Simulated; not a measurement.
C4H7NSi2 at 2 levels of theory: results, times and hardware

C4H7NSi2 has 14 atoms, and is taken here as neutral and with spin multiplicity 1. A run at the r²SCAN-D4/def2-SVP level (141 basis functions) took 0.66 s, on 4 threads of an AMD EPYC 9R45 (Zen 5). Every run below took under ten seconds.

Neighbour distances include: Si–N 1.72 to 1.80 Å, Si–C 1.87 to 2.30 Å, C–N 1.40 Å, C–C 1.20 to 1.40 Å. Single points, run with an electronic-structure code. Each run used 4 threads of an AMD EPYC 9R45 (Zen 5).

Method     Basis                     Energy (hartree)  Wall time  Notes
r²SCAN-D4  def2-SVP (141 functions)  −789.76667        0.66 s     no search from other starts
HF         STO-3G (50 functions)     −778.52855        0.10 s

No cost ratio is given, since the runs differ in settings.

The r²SCAN-D4/def2-SVP run was launched with:
    dft run input.yaml --threads 4 --pin off --max-ram 7830MiB --events-out events.jsonl --progress --plain --runs-dir runs

Times are wall-clock times, each measured once on a shared host, where other jobs can slow it. The times of the program are those of a development build of December 2026. Unless noted, its times include a search for a lower state from other starts. Results belong to these settings; their convergence is not shown here.
